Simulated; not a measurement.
# How long does r²SCAN take for C2H6BLi?

C2H6BLi has 10 atoms, and is taken here as neutral and with spin multiplicity 1. A run at the r²SCAN-D4/def2-SVP level (81 basis functions) needed 3.9 s, on 1 thread of an Intel Xeon at 2.5 GHz (Skylake/Cascade Lake).

Neighbour distances include: C–C 1.52 Å, B–C 1.56 to 1.66 Å, Li–C 2.24 Å, Li–B 2.02 Å. Single points, run with an electronic-structure code. Each run used 1 thread of an Intel Xeon at 2.5 GHz (Skylake/Cascade Lake).

| Method | Basis | Energy (hartree) | Wall time | Notes |
| --- | --- | --- | --- | --- |
| r²SCAN-D4 | def2-SVP (81 functions) | −112.02510 | 3.9 s | no search from other starts |
| HF | STO-3G (26 functions) | −109.96124 | 0.39 s |  |

No cost ratio is given, since the runs differ in settings.

The r²SCAN-D4/def2-SVP run was launched with `dft run input.yaml --threads 1 --pin off --max-ram 2610MiB --events-out events.jsonl --progress --plain --runs-dir runs`.

Times are wall-clock times, each measured once on a shared host, where other jobs can slow it. The program was a development build of December 2026, and later builds may differ in speed. Unless noted, its times include a search for a lower state from other starts. Results belong to these settings; their convergence is not shown here.
